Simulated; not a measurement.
What r²SCAN and CCSD(T) cost for CHSSi

CHSSi (SMILES C1=[Si]=[S+]1) has 4 atoms, and is taken here with a charge of +1 and with spin multiplicity 1. A run at the CCSD(T)/def2-TZVPP level (129 basis functions) finished in 9.9 s, on 1 thread of an Arm Neoverse V2. Every run below took under a minute.

Neighbour distances: Si–S 2.26 Å, C–S 1.63 Å, Si–C 1.88 Å, C–H 1.10 Å. Single points, run with an electronic-structure code. Each one ran with 1 thread of an Arm Neoverse V2.

Method   Basis                       Energy (hartree)  Correlation energy (hartree)  HOMO–LUMO gap (eV)  Wall time  Notes
PBE0     def2-TZVPD (135 functions)  −725.77177        –                             4.64                3.6 s      also forces
CCSD(T)  def2-TZVPP (129 functions)  −725.07823        −0.45094                      –                   9.9 s      11 frozen orbitals

No cost ratio is given, since the runs differ in settings.

Another geometry was used too. Neighbour distances: Si–S 2.38 Å, C–S 1.63 Å, Si–C 1.90 Å, C–H 1.08 Å. Single point, computed with an electronic-structure code. Settings: def2-SVP (55 functions); no search from other starts. r²SCAN-D4 took 1.1 s on 1 thread of an Arm Neoverse V2. Result: energy −725.71051 hartree, HOMO–LUMO gap 2.63 eV.

The CCSD(T)/def2-TZVPP run was launched with:
    dft run input.yaml --threads 1 --pin off --max-ram 2610MiB --events-out events.jsonl --progress --plain --runs-dir runs

Times are wall-clock times, each measured once on a host shared with other jobs, which makes it rough. The program was a development build of December 2026, and later builds may differ in speed. Unless noted, its times include a search for a lower state from other starts. The results hold for the settings shown, and need not be converged.
